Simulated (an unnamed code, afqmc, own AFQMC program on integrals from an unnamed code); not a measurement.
The cost of calculations on WH

WH has 2 atoms, and is taken here with a charge of +1 and with spin multiplicity 7, which need not be its ground state. A run at the CCSDT(Q)/def2-TZVPP level (70 basis functions) took 19 s in the unnamed code, on 1 thread of an Arm Neoverse V2.

Neighbour distances: W–H 1.71 Å. Single points, run with the unnamed code. Settings: core potential.

Method    Basis                       Energy (hartree)  Correlation energy (hartree)  Wall time  Hardware                                            Notes
LDA       def2-TZVPP (70 functions)   −66.98089         –                             0.66 s     1 thread, Arm Neoverse V2                           unrestricted
PBE       def2-TZVPP (70 functions)   −67.17944         –                             1.2 s      1 thread, Arm Neoverse V2                           unrestricted
r²SCAN    def2-TZVPP (70 functions)   −67.19977         –                             3.2 s      1 thread, Arm Neoverse V2                           unrestricted; also forces
HF        def2-TZVPP (70 functions)   −66.59433         –                             0.27 s     1 thread, Arm Neoverse V2                           unrestricted
B3LYP     def2-TZVPP (70 functions)   −67.16338         –                             1.7 s      1 thread, Arm Neoverse V2                           unrestricted
BHLYP     def2-TZVPP (70 functions)   −67.02905         –                             1.9 s      1 thread, Arm Neoverse V2                           unrestricted
PBE0      def2-TZVPP (70 functions)   −67.14902         –                             1.6 s      1 thread, Arm Neoverse V2                           unrestricted; also forces
B2PLYP    def2-TZVPP (70 functions)   −66.94853         –                             2.1 s      1 thread, Arm Neoverse V2                           4 frozen orbitals; unrestricted
MP2       def2-mTZVP (39 functions)   −66.57720         −0.01560                      0.39 s     1 thread, Arm Neoverse V2                           4 frozen orbitals; restricted open-shell; scalar-relativistic
RPA@PBE   def2-TZVPP (70 functions)   −66.74698         −0.16347                      2.6 s      1 thread, Arm Neoverse V2                           4 frozen orbitals; unrestricted
CCSD(T)   def2-TZVPP (70 functions)   −66.66609         −0.07176                      8.5 s      1 × NVIDIA H100 + 2 threads, AMD EPYC 7R13 (Zen 3)  4 frozen orbitals; unrestricted
CCSD(T)   def2-QZVPP (111 functions)  −66.67106         −0.07540                      8.0 s      1 × NVIDIA H100 + 2 threads, AMD EPYC 7R13 (Zen 3)  4 frozen orbitals; unrestricted
CCSDT(Q)  def2-TZVPP (70 functions)   −66.66633         −0.07200                      19 s       1 thread, Arm Neoverse V2                           4 frozen orbitals; unrestricted
full CI   def2-SVP (37 functions)     −66.62923         –                             79 s       1 thread, AMD EPYC                                  4 frozen orbitals; restricted open-shell

No ratio to PBE/def2-TZVPP is drawn for the higher levels, because of different hardware or settings or searches for a lower state. CCSDT(Q)/def2-TZVPP lies 0.24 millihartree below CCSD(T)/def2-TZVPP.

Another geometry was used too. Neighbour distances: W–H 2.06 Å. Single points, run with afqmc (an in-house AFQMC program). Settings: unrestricted; 6 correlated electrons; integrals made beforehand.

Method    Basis                      Energy (hartree)  Hardware                                            Notes
AFQMC/HF  def2-TZVP (46 functions)   −66.65995         1 thread, Intel Xeon 6975P-C (Granite Rapids)       phaseless, with the HF trial state; statistical error 0.78 millihartree
AFQMC/HF  def2-TZVPP (70 functions)  −66.67591         1 × NVIDIA H100 + 2 threads, AMD EPYC 7R13 (Zen 3)  phaseless, with the HF trial state; statistical error 0.34 millihartree

The geometry is the same as just above. Single points, computed with the unnamed code. Settings: unrestricted; core potential.

Method    Basis                      Energy (hartree)  Correlation energy (hartree)  Wall time  Hardware                                            Notes
PBE       def2-TZVP (46 functions)   −67.19161         –                             4.2 s      1 thread, Intel Xeon at 2.5 GHz
CCSDT(Q)  def2-TZVPP (70 functions)  −66.67891         −0.06826                      12 s       1 × NVIDIA H100 + 2 threads, AMD EPYC 7R13 (Zen 3)  4 frozen orbitals

No cost ratio is given, since the runs differ in hardware and settings. A busy host probably lengthened the run of PBE/def2-TZVP.

The CCSDT(Q)/def2-TZVPP (CPU) run was launched with:
    dft run in.yaml --threads 1 --pin off --events-out ev --progress --plain --max-ram 2393MiB

Each time is the wall time of a single run on a host shared with other jobs, which makes it rough. Other jobs may have used the GPU too. The unnamed code was a development build of December 2026, and later builds may differ in speed. Unless noted, its times include a search for a lower state from other starts. Results belong to these settings; their convergence is not shown here.
